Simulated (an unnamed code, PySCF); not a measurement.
# C4H5BF2O at 3 levels of theory: results, times and hardware

C4H5BF2O (SMILES CC#CB(F)OCF) has 13 atoms, and is taken here as neutral and with spin multiplicity 1.

Neighbour distances include: C–F 1.37 Å, C–O 1.37 Å, B–F 1.33 Å, B–O 1.36 Å. Single points, run with the unnamed code. Each run used 4 threads of an Arm Neoverse V1.

| Method | Basis | Energy (hartree) | Wall time | Notes |
| --- | --- | --- | --- | --- |
| r²SCAN-D4 | def2-SVP (137 functions) | −454.67652 | 1.5 s | no search from other starts |
| HF | STO-3G (45 functions) | −446.88082 | 0.16 s |  |

No cost ratio is given, since the runs differ in settings.

Another geometry was used too. Neighbour distances include: C–F 1.37 Å, B–F 1.34 Å, C–O 1.38 Å, B–O 1.35 Å. NMR calculation with field gradients, run with PySCF 2.14.0 (with in-house routines). Settings: pcSseg-1 (161 functions); density fitting; PBE0. Result: mean C shielding 112.4 ppm, mean H shielding 28.04 ppm, HOMO–LUMO gap 7.20 eV.

The r²SCAN-D4/def2-SVP run was launched with `dft run input.yaml --threads 4 --pin off --max-ram 7830MiB --events-out events.jsonl --progress --plain --runs-dir runs`.

Each time is the wall time of a single run on a host shared with other jobs, which makes it rough. The times of the unnamed code are those of a development build of December 2026. Unless noted, its times include a search for a lower state from other starts. The results hold for the settings shown, and need not be converged.
